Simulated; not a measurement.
# How long does HSE06 take for Hf30TaO64?

The system is a supercell of composition Hf30TaO64. A run at the HSE06 level (95 atoms, 1×1×1 shifted k mesh) finished in 1.8 min, on one NVIDIA GB200 GPU and 8 threads of an Arm Neoverse V2. Every run below took under five minutes.

Cell: 95 atoms, edges of 10.192, 10.353 and 10.541 Å, angles of 90°, 99.6° and 90°, 11.54 Å³ per atom. Single points with forces, populations and analysis of states, run with an electronic-structure code. Settings: a 1×1×1 shifted k mesh; spin-polarised; symmetry off. Hardware for each run: one NVIDIA GB200 GPU and 8 threads of an Arm Neoverse V2.
- r²SCAN (plane waves to 500 eV with PAW): 10 s; gap 0.07 eV, largest force 0.716 eV/Å, net moment 3.00 μB
- HSE06 (plane waves to 420 eV with PAW): 1.8 min; gap 0.34 eV, largest force 1.202 eV/Å, net moment 3.00 μB

No cost ratio is given, since the runs differ in settings. At one k point in this cell, the results of HSE06 may be off. The forces show that the atoms are well away from equilibrium.

The HSE06 run was launched with `dft run in.yaml --threads 8 --pin off --max-ram 118750MiB --runs-dir r --events-out ev --progress --plain --backend cuda --devices 0, --max-vram 170GiB`.

Each time is the wall time of a single run on a shared host, where other jobs can slow it. Other jobs may have used the GPU too. The program was a development build of December 2026, and later builds may differ in speed. With spin, its times can include a search for a lower state. Gaps lie between the cell's highest filled and lowest empty level on the k mesh. Results belong to these settings; their convergence is not shown here.
